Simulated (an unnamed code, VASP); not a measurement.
What PBE and r²SCAN cost for TaRu

The system is a crystal of composition TaRu. A relaxation of cell and atoms at the r²SCAN level (2 atoms, 18×18×18 k mesh) finished in 14 min in VASP, with 1 MPI rank on an Intel Xeon.

Starting cell: 2 atoms, space group Fm-3m, edges of 3.655 Å, angles of 60°, 17.26 Å³ per atom. Relaxation of cell and atoms, computed with VASP 6.6.1. Settings: plane waves to 550 eV with PAW (Ru_pv, Ta_pv); an 18×18×18 k mesh; no spin polarisation. r²SCAN took 14 min with 1 MPI rank on an Intel Xeon. Result: relaxed volume 17.35 Å³/atom, no gap.

The time of r²SCAN includes a first relaxation with PBE, which took 2.4 min.

Starting cell: 2 atoms, space group Fm-3m, edges of 3.459 Å, angles of 60°, 14.63 Å³ per atom. Relaxation of cell and atoms, run with the unnamed code. Settings: plane waves to 420 eV with PAW; a 7×7×7 k mesh; no spin polarisation; PBE. Result: relaxed volume 17.63 Å³/atom, no gap.

Each step of the r²SCAN run was launched with:
    mpirun -np 1 vasp_std > vasp.out

Each time is the wall time of a single run on a shared host, where other jobs can slow it. Results belong to these settings; their convergence is not shown here.
